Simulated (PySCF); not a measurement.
# C4H5Br at 4 levels of theory: results, times and hardware

C4H5Br (SMILES C#CCCBr) has 10 atoms, and is taken here as neutral and with spin multiplicity 1. A run at the PBE0/def2-SVP level (113 basis functions) finished in 51 s in PySCF, on 1 thread of an Intel Xeon at 2.7 GHz. Every run below took under a minute.

Neighbour distances: C–Br 1.96 Å, C–C 1.20 to 1.52 Å, C–H 1.05 to 1.09 Å. Single points with forces, computed with PySCF 2.14.0. Each one ran with 1 thread of an Intel Xeon at 2.7 GHz.
- SVWN5 (pcseg-1, 108 functions): 41 s; energy −2724.20512 hartree, HOMO–LUMO gap 5.31 eV, dipole 1.36 D
- HF (def2-SVP, 113 functions): 14 s; energy −2726.30433 hartree, HOMO–LUMO gap 14.53 eV, dipole 1.73 D
- B3LYP (6-31G*, 105 functions; Cartesian functions): 47 s; energy −2729.24659 hartree, HOMO–LUMO gap 7.15 eV, dipole 1.74 D
- PBE0 (def2-SVP, 113 functions): 51 s; energy −2728.60267 hartree, HOMO–LUMO gap 7.77 eV, dipole 1.40 D

With matching settings and hardware, PBE0/def2-SVP took about 3.5 times as long as HF/def2-SVP. No ratio to HF/def2-SVP is drawn for B3LYP/6-31G*, since the runs differ in settings.

The PBE0/def2-SVP run was launched with `OMP_NUM_THREADS=1 python input.py`.

Each time is the wall time of a single run on a shared host, where other jobs can slow it. Results belong to these settings; their convergence is not shown here.
